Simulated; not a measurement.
# The cost of calculations on AgI2

AgI2 has 3 atoms, and is taken here with a charge of −1 and with spin multiplicity 3, which need not be its ground state. A run at the PBE0-D4/def2-TZVPD level (158 basis functions) finished in 20 s, on 4 threads of an Intel Xeon 6975P-C (Granite Rapids). Every run below took under a minute.

Neighbour distances: Ag–I 2.57 Å. Single points, run with an electronic-structure code. Settings: def2-TZVPD (158 functions); unrestricted; no search from other starts; core potential. Each run used 4 threads of an Intel Xeon 6975P-C (Granite Rapids).
- PBE-D4 (started from an earlier run): 8.5 s; energy −742.47999 hartree
- r²SCAN-D4 (started from an earlier run): 16 s; energy −742.76309 hartree
- PBE0-D4: 20 s; energy −742.49398 hartree

No ratio to PBE-D4 is drawn for r²SCAN-D4 or PBE0-D4, because of different settings or a start from an earlier run. The highest filled level lies above zero in at least one run, where the extra charge is then held only by the finite basis.

The PBE0-D4 run was launched with `dft run in.yaml --threads 4 --pin off --events-out ev --progress --plain --max-ram 3916MiB`.

Times are wall-clock times, each measured once on a host shared with other jobs, which makes it rough. The program was a development build of December 2026, and later builds may differ in speed. The results hold for the settings shown, and need not be converged.
